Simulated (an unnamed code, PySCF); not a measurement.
# What PBE and CCSD(T) cost for Si2H8O

Si2H8O (SMILES O[SiH3].[SiH4]) has 11 atoms, and is taken here as neutral and with spin multiplicity 1. A run at the CCSD(T)/def2-TZVPPD level (272 basis functions) finished in 2.6 min in the unnamed code, on 4 threads of an Arm Neoverse N1.

Neighbour distances: Si–O 1.65 Å, Si–H 1.48 to 1.49 Å, O–H 0.96 Å. No bond of normal length joins SiH4 and SiH4O, which come within 3.08 Å. Single points, run with the unnamed code. Each one ran with 4 threads of an Arm Neoverse N1.

| Method | Basis | Energy (hartree) | Correlation energy (hartree) | HOMO–LUMO gap (eV) | Wall time | Notes |
| --- | --- | --- | --- | --- | --- | --- |
| PBE-D4 | def2-TZVPPD (272 functions) | −658.68578 | – | – | 3.2 s |  |
| revPBE-D4 | def2-TZVPPD (272 functions) | −658.95166 | – | – | 3.4 s |  |
| B97M-V | def2-TZVPPD (272 functions) | −658.91296 | – | – | 14 s |  |
| r²SCAN-D4 | def2-TZVPPD (272 functions) | −658.98889 | – | – | 6.5 s |  |
| HF | STO-3G (31 functions) | −649.67026 | – | – | 0.15 s |  |
| B3LYP-D4 | def2-TZVPPD (272 functions) | −659.15346 | – | – | 4.4 s |  |
| PBE0-D4 | def2-TZVPPD (272 functions) | −658.75264 | – | 8.42 | 4.6 s |  |
| ωB97M-V | def2-TZVPPD (272 functions) | −658.99200 | – | – | 14 s |  |
| B2PLYP | def2-TZVPPD (272 functions) | −658.78916 | – | – | 8.5 s | 11 frozen orbitals |
| MP2 | def2-QZVPPD (482 functions) | −658.05290 | −0.56267 | – | 27 s | 11 frozen orbitals |
| CCSD(T) | def2-TZVPPD (272 functions) | −658.06422 | −0.59604 | – | 2.6 min | 11 frozen orbitals |

With matching settings and hardware, ωB97M-V/def2-TZVPPD took about 4.2 times as long as PBE-D4/def2-TZVPPD, B2PLYP/def2-TZVPPD about 2.7 times and CCSD(T)/def2-TZVPPD about 49 times. No ratio to PBE-D4/def2-TZVPPD is drawn for MP2/def2-QZVPPD, since the runs differ in settings.

Another geometry was used too. Neighbour distances: Si–O 1.65 Å, Si–H 1.48 to 1.49 Å, O–H 0.96 Å. No bond of normal length joins SiH4 and SiH4O, which come within 2.97 Å. Single points, computed with PySCF 2.14.0. Settings: def2-TZVPP (227 functions); density fitting. Each run used 2 threads of an Intel Xeon Platinum 8259CL (Cascade Lake).

| Method | Energy (hartree) | Correlation energy (hartree) | HOMO–LUMO gap (eV) | Dipole (D) | Notes |
| --- | --- | --- | --- | --- | --- |
| PBE-D4 | −658.68583 | – | 6.35 | 1.37 |  |
| r²SCAN-D4 | −658.98954 | – | 7.21 | 1.40 |  |
| ωB97M-V | −658.99252 | – | 12.66 | 1.42 |  |
| B2PLYP | −658.78842 | – | – | – | 11 frozen orbitals |
| MP2 | −657.99119 | −0.52301 | – | – | 11 frozen orbitals |
| CCSD(T) | −658.06223 | −0.59405 | – | – | 11 frozen orbitals |

MP2 gives 88 % of the correlation energy of CCSD(T).

The CCSD(T)/def2-TZVPPD run was launched with `dft run in.yaml --threads 4 --pin off --events-out ev --progress --plain --max-ram 9574MiB`.

Each time is the wall time of a single run on a host shared with other jobs, which makes it rough. The unnamed code was a development build of December 2026, and later builds may differ in speed. Unless noted, its times include a search for a lower state from other starts. The results hold for the settings shown, and need not be converged.
